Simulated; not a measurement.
# How long does PBE0 take for B4?

B4 has 4 atoms, and is taken here as neutral and with spin multiplicity 1. A run at the PBE0-D4/def2-TZVP level (124 basis functions) needed 0.60 s, on 4 threads of an Arm Neoverse V1. Every run below took under ten seconds.

Neighbour distances: B–B 1.54 Å. Single points, run with an electronic-structure code. Settings: def2-TZVP (124 functions). Each one ran with 4 threads of an Arm Neoverse V1.

| Method | Energy (hartree) | HOMO–LUMO gap (eV) | Wall time | Notes |
| --- | --- | --- | --- | --- |
| PBE-D4 | −99.00759 | 2.11 | 0.55 s | no search from other starts; started from an earlier run |
| r²SCAN-D4 | −99.08911 | 2.29 | 1.2 s | no search from other starts; started from an earlier run |
| PBE0-D4 | −99.01297 | 3.77 | 0.60 s |  |

No ratio to PBE-D4 is drawn for r²SCAN-D4 or PBE0-D4, because of different settings or a start from an earlier run.

The PBE0-D4 run was launched with `dft run in.yaml --threads 4 --pin off --events-out ev --progress --plain --max-ram 3916MiB`.

Times are wall-clock times, each measured once on a shared host, where other jobs can slow it. The program was a development build of December 2026, and later builds may differ in speed. Unless noted, its times include a search for a lower state from other starts. Results belong to these settings; their convergence is not shown here.
